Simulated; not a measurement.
# How long does PBE0-DH take for CH7SSbSi?

CH7SSbSi has 11 atoms, and is taken here with a charge of +1 and with spin multiplicity 2. A run at the PBE0-DH/ANO-RCC-VTZP level (264 basis functions) needed 61 s, on 4 threads of an Arm Neoverse V1.

Neighbour distances include: C–Sb 2.18 Å, C–S 1.80 Å, Si–C 1.88 Å, Sb–H 1.71 Å. Single points, run with an electronic-structure code. Settings: unrestricted. Hardware for each run: 4 threads of an Arm Neoverse V1.

| Method | Basis | Energy (hartree) | Wall time | Notes |
| --- | --- | --- | --- | --- |
| LDA | def2-TZVP (197 functions) | −966.63625 | 6.0 s | core potential; also forces |
| PBE0-DH | ANO-RCC-VTZP (264 functions) | −7211.29533 | 61 s | 29 frozen orbitals |

No cost ratio is given, since the runs differ in settings.

The PBE0-DH/ANO-RCC-VTZP run was launched with `dft run in.yaml --threads 4 --pin off --events-out ev --progress --plain --max-ram 10444MiB`.

Each time is the wall time of a single run on a host shared with other jobs, which makes it rough. The times of the program are those of a development build of December 2026. Unless noted, its times include a search for a lower state from other starts. Results belong to these settings; their convergence is not shown here.
